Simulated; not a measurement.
# How long does CCSD(T) take for CH10OSi2?

CH10OSi2 has 14 atoms, and is taken here as neutral and with spin multiplicity 1. A run at the CCSD(T)/def2-TZVPP level (286 basis functions) finished in 2.0 min, on 8 threads of an Arm Neoverse V1. Every run below took under five minutes.

Neighbour distances include: Si–O 1.68 to 1.89 Å, Si–C 1.87 Å, Si–H 1.48 to 1.72 Å, O–H 1.09 Å. The geometry comes from a search for a transition state. Single points, run with an electronic-structure code. Hardware for each run: 8 threads of an Arm Neoverse V1.

| Method | Basis | Energy (hartree) | Correlation energy (hartree) | HOMO–LUMO gap (eV) | Wall time | Notes |
| --- | --- | --- | --- | --- | --- | --- |
| BLYP-D4 | def2-TZVPP (286 functions) | −698.33120 | – | – | 1.6 s |  |
| PBE-D4 | def2-TZVPP (286 functions) | −697.92426 | – | – | 1.6 s |  |
| B97M-V | def2-TZVPP (286 functions) | −698.20189 | – | – | 6.5 s |  |
| r²SCAN-D4 | def2-TZVPP (286 functions) | −698.25497 | – | – | 3.2 s |  |
| HF | STO-3G (38 functions) | −688.16065 | – | – | 0.10 s |  |
| B3LYP-D4 | def2-TZVPP (286 functions) | −698.44254 | – | – | 1.9 s |  |
| PBE0-D4 | def2-TZVPP (286 functions) | −697.99397 | – | 6.98 | 2.2 s |  |
| ωB97M-V | def2-TZVPP (286 functions) | −698.25412 | – | – | 6.0 s |  |
| PBE-QIDH | def2-TZVPP (286 functions) | −697.80379 | – | – | 4.1 s | 12 frozen orbitals |
| MP2 | def2-QZVPP (554 functions) | −697.24513 | −0.77324 | – | 18 s | 12 frozen orbitals |
| RPA@PBE | def2-TZVPP (286 functions) | −697.66080 | −1.27683 | – | 4.0 s | 12 frozen orbitals |
| CCSD(T) | def2-TZVPP (286 functions) | −697.25420 | −0.80722 | – | 2.0 min | 12 frozen orbitals |

With matching settings and hardware, PBE-QIDH/def2-TZVPP took about 2.6 times as long as PBE-D4/def2-TZVPP, RPA@PBE/def2-TZVPP about 2.5 times and CCSD(T)/def2-TZVPP about 78 times. No ratio to PBE-D4/def2-TZVPP is drawn for MP2/def2-QZVPP, since the runs differ in settings.

The CCSD(T)/def2-TZVPP run was launched with `dft run in.yaml --threads 8 --pin off --events-out ev --progress --plain --max-ram 19148MiB`.

Times are wall-clock times, each measured once on a host shared with other jobs, which makes it rough. The program was a development build of December 2026, and later builds may differ in speed. Unless noted, its times include a search for a lower state from other starts. Results belong to these settings; their convergence is not shown here.
